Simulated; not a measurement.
# Co3 at 8 levels of theory: results, times and hardware

Co3 has 3 atoms, and is taken here with a charge of +1 and with spin multiplicity 7, which need not be its ground state. A run at the RPA@PBE/def2-TZVP level (135 basis functions) took 16 s, on 4 threads of an Intel Xeon Platinum 8488C (Sapphire Rapids), building on an earlier run. Every run below took under five minutes.

Neighbour distances: Co–Co 2.12 to 2.35 Å. Single points, run with an electronic-structure code. Settings: unrestricted; no search from other starts. Each run used 4 threads of an Intel Xeon Platinum 8488C (Sapphire Rapids).

| Method | Basis | Energy (hartree) | Correlation energy (hartree) | Wall time | Notes |
| --- | --- | --- | --- | --- | --- |
| BLYP-D4 | def2-TZVP (135 functions) | −4148.36298 | – | 19 s | started from an earlier run |
| revPBE-D4 | def2-TZVP (135 functions) | −4147.82731 | – | 14 s | started from an earlier run |
| HF | 6-31G (81 functions) | −4143.24044 | – | 30 s |  |
| B3LYP-D4 | def2-TZVP (135 functions) | −4148.17866 | – | 67 s | started from an earlier run |
| PBE0-D4 | def2-TZVP (135 functions) | −4147.35518 | – | 72 s | started from an earlier run |
| B2PLYP | def2-TZVP (135 functions) | −4147.40722 | – | 65 s | 15 frozen orbitals; started from an earlier run |
| MP2 | def2-TZVP (135 functions) | −4145.46167 | −1.66066 | 16 s | 15 frozen orbitals; started from an earlier run |
| RPA@PBE | def2-TZVP (135 functions) | −4145.89999 | −2.69626 | 16 s | 15 frozen orbitals; started from an earlier run |

No ratio to BLYP-D4/def2-TZVP is drawn for the higher levels, because of a start from an earlier run. ⟨S²⟩ of the unrestricted determinant reaches 14.69, against 12.00 for a pure spin state.

The RPA@PBE/def2-TZVP run was launched with `dft run in.yaml --threads 4 --pin off --events-out ev --progress --plain --max-ram 3916MiB`.

Times are wall-clock times, each measured once on a host shared with other jobs, which makes it rough. The program was a development build of December 2026, and later builds may differ in speed. The results hold for the settings shown, and need not be converged.
